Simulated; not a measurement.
What HF and r²SCAN cost for C4H7FOS2

C4H7FOS2 (SMILES C=C(F)SSCOC) has 15 atoms, and is taken here as neutral and with spin multiplicity 1. A run at the r²SCAN-D4/def2-SVP level (155 basis functions) finished in 2.0 s, on 4 threads of an Arm Neoverse V2. Every run below took under ten seconds.

Neighbour distances include: S–S 2.03 Å, C–S 1.78 to 1.82 Å, C–F 1.34 Å, C–O 1.39 to 1.41 Å. Single points, computed with an electronic-structure code. Each one ran with 4 threads of an Arm Neoverse V2.

Method     Basis                     Energy (hartree)  Wall time  Notes
r²SCAN-D4  def2-SVP (155 functions)  −1127.30818       2.0 s      no search from other starts
HF         STO-3G (55 functions)     −1111.89051       0.20 s

No ratio is drawn from the two times, since the runs differ in settings.

The r²SCAN-D4/def2-SVP run was launched with:
    dft run input.yaml --threads 4 --pin off --max-ram 7830MiB --events-out events.jsonl --progress --plain --runs-dir runs

Times are wall-clock times, each measured once on a shared host, where other jobs can slow it. The program was a development build of December 2026, and later builds may differ in speed. Unless noted, its times include a search for a lower state from other starts. The results hold for the settings shown, and need not be converged.
